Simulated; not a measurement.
# How long does r²SCAN take for CH2Si2Sn?

CH2Si2Sn (SMILES C1=[Si]=[SnH][Si]1) has 6 atoms, and is taken here as neutral and with spin multiplicity 1. A run at the r²SCAN-D4/def2-SVP level (86 basis functions) took 2.8 s, on 1 thread of an Arm Neoverse V2.

Neighbour distances: Sn–Si 2.65 to 2.66 Å, Si–C 1.84 Å, Sn–H 1.96 Å, C–H 1.09 Å. Single points, run with an electronic-structure code. Each one ran with 1 thread of an Arm Neoverse V2.

| Method | Basis | Energy (hartree) | Wall time | Notes |
| --- | --- | --- | --- | --- |
| r²SCAN-D4 | def2-SVP (86 functions) | −832.27132 | 2.8 s | no search from other starts; core potential |
| HF | STO-3G (52 functions) | −6572.87200 | 0.99 s |  |

No ratio is drawn from the two times, since the runs differ in settings.

The r²SCAN-D4/def2-SVP run was launched with `dft run input.yaml --threads 1 --pin off --max-ram 2610MiB --events-out events.jsonl --progress --plain --runs-dir runs`.

Each time is the wall time of a single run on a shared host, where other jobs can slow it. The times of the program are those of a development build of December 2026. Unless noted, its times include a search for a lower state from other starts. Results belong to these settings; their convergence is not shown here.
